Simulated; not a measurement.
# InGa31N32 at 2 levels of theory: results, times and hardware

The system is a supercell of composition InGa31N32. A run at the HSE06 level (64 atoms, 1×1×1 shifted k mesh) took 16 s, on one NVIDIA GB200 GPU and 8 threads of an Arm Neoverse V2. Every run below took under five minutes.

Cell: 64 atoms, edges of 8.996 Å, angles of 90°, 11.38 Å³ per atom. Single point with forces, populations and analysis of states, computed with an electronic-structure code. Settings: plane waves to 420 eV with PAW; a 1×1×1 shifted k mesh; no spin polarisation; symmetry off. HSE06 took 16 s on one NVIDIA GB200 GPU and 8 threads of an Arm Neoverse V2. Result: gap 4.29 eV, largest force 0.103 eV/Å.

Another structure of this composition, at the start: 64 atoms, edges of 10.000 Å, angles of 99.9°, 112.2° and 116.8°, 11.76 Å³ per atom. Relaxation of the atoms, run with an electronic-structure code. Further output: fields on a grid. Settings: plane waves to 420 eV with PAW; a 2×2×2 shifted k mesh; no spin polarisation. PBE took 2.3 min on 8 threads of an Arm Neoverse V2. Result: gap 2.68 eV.

The HSE06 run was launched with `dft run in.yaml --threads 8 --pin off --max-ram 118750MiB --runs-dir r --events-out ev --progress --plain --backend cuda --devices 0, --max-vram 170GiB`.

Times are wall-clock times, each measured once on a shared host, where other jobs can slow it. Other jobs may have used the GPU too. The times of the program are those of a development build of December 2026. Gaps lie between the cell's highest filled and lowest empty level on the k mesh. The 1×1×1 mesh is coarse, and a denser one would cost more. The results hold for the settings shown, and need not be converged.
